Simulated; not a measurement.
# WH at 14 levels of theory: results, times and hardware

WH has 2 atoms, and is taken here with a charge of +1 and with spin multiplicity 5, which need not be its ground state. A run at the full CI/def2-TZVP level (46 basis functions) finished in 15 min, on 1 thread of an Arm Neoverse V1.

Neighbour distances: W–H 1.69 Å. The geometry need not be a minimum. Single points, run with an electronic-structure code. Settings: core potential.

| Method | Basis | Energy (hartree) | Correlation energy (hartree) | Wall time | Hardware | Notes |
| --- | --- | --- | --- | --- | --- | --- |
| LDA | def2-TZVP (46 functions) | −67.07171 | – | 5.5 s | 1 thread, Arm Neoverse V1 | unrestricted |
| PBE | def2-TZVP (46 functions) | −67.26744 | – | 13 s | 1 thread, Arm Neoverse V1 | unrestricted |
| r²SCAN | def2-TZVP (46 functions) | −67.27802 | – | 34 s | 1 thread, Arm Neoverse V1 | unrestricted |
| HF | def2-TZVP (46 functions) | −66.64862 | – | 1.2 s | 1 thread, Arm Neoverse V1 | unrestricted |
| B3LYP | def2-TZVP (46 functions) | −67.26290 | – | 6.0 s | 1 thread, Arm Neoverse V1 | unrestricted |
| HSE06 | def2-TZVP (46 functions) | −67.23075 | – | 14 s | 1 thread, Arm Neoverse V1 | unrestricted |
| PBE0 | def2-TZVP (46 functions) | −67.23156 | – | 6.5 s | 1 thread, Arm Neoverse V1 | unrestricted |
| B2PLYP | def2-TZVP (46 functions) | −67.03744 | – | 9.5 s | 1 thread, Arm Neoverse V1 | 4 frozen orbitals; unrestricted |
| RPA@PBE | def2-TZVP (46 functions) | −66.82151 | −0.18947 | 14 s | 1 thread, Arm Neoverse V1 | 4 frozen orbitals; unrestricted |
| SC-NEVPT2(6,6) | def2-TZVP (46 functions) | −66.71082 | – | 4.1 s | 1 thread, Arm Neoverse V1 | frozen core; restricted open-shell |
| CCSD(T) | def2-TZVP (46 functions) | −66.73368 | −0.08506 | 7.0 s | 1 thread, Arm Neoverse V1 | 4 frozen orbitals; unrestricted |
| CCSD(T) | def2-QZVPP (111 functions) | −66.75709 | −0.10480 | 34 s | 1 × NVIDIA H100 + 2 threads, AMD EPYC 7R13 (Zen 3) | 4 frozen orbitals; unrestricted |
| CCSDT(Q) | def2-TZVP (46 functions) | −66.73426 | −0.08564 | 19 s | 1 thread, Arm Neoverse V1 | 4 frozen orbitals; unrestricted |
| full CI | def2-TZVP (46 functions) | −66.73026 | – | 15 min | 1 thread, Arm Neoverse V1 | 4 frozen orbitals; restricted open-shell |

No ratio to PBE/def2-TZVP is drawn for the higher levels, because of different hardware or settings or searches for a lower state. CCSDT(Q)/def2-TZVP lies 0.58 millihartree below CCSD(T)/def2-TZVP.

Neighbour distances: W–H 1.69 Å. Single points, run with an electronic-structure code. Settings: core potential.

| Method | Basis | Energy (hartree) | Wall time | Hardware | Notes |
| --- | --- | --- | --- | --- | --- |
| PBE | def2-TZVPP (70 functions) | −67.26837 | 10 s | 1 thread, Intel Xeon 6975P-C (Granite Rapids) | unrestricted |
| full CI | def2-TZVP (46 functions) | −66.73026 | 71 s | 1 × NVIDIA H100 + 2 threads, AMD EPYC 7R13 (Zen 3) | 4 frozen orbitals; restricted open-shell |

No ratio is drawn from the two times, since the runs differ in hardware and settings.

Another geometry was used too. No bond of normal length joins W and H, which come within 2.72 Å. The geometry need not be a minimum. Single points, computed with an electronic-structure code. Settings: core potential. Each run used 1 thread of an Arm Neoverse V1.

| Method | Basis | Energy (hartree) | Correlation energy (hartree) | Wall time | Notes |
| --- | --- | --- | --- | --- | --- |
| PBE | def2-TZVP (46 functions) | −67.19294 | – | 16 s | unrestricted |
| MP2 | def2-SVPD (43 functions) | −66.72265 | −0.18754 | 2.0 s | no frozen orbitals; restricted open-shell; also forces |

No cost ratio is given, since the runs differ in settings. ⟨S²⟩ of the unrestricted determinant reaches 6.56, against 6.00 for a pure spin state.

The full CI/def2-TZVP (CPU) run was launched with `dft run in.yaml --threads 1 --pin off --events-out ev --progress --plain --max-ram 2393MiB`.

Times are wall-clock times, each measured once on a host shared with other jobs, which makes it rough. Other jobs may have used the GPU too. The times of the program are those of a development build of December 2026. Unless noted, its times include a search for a lower state from other starts. The results hold for the settings shown, and need not be converged.
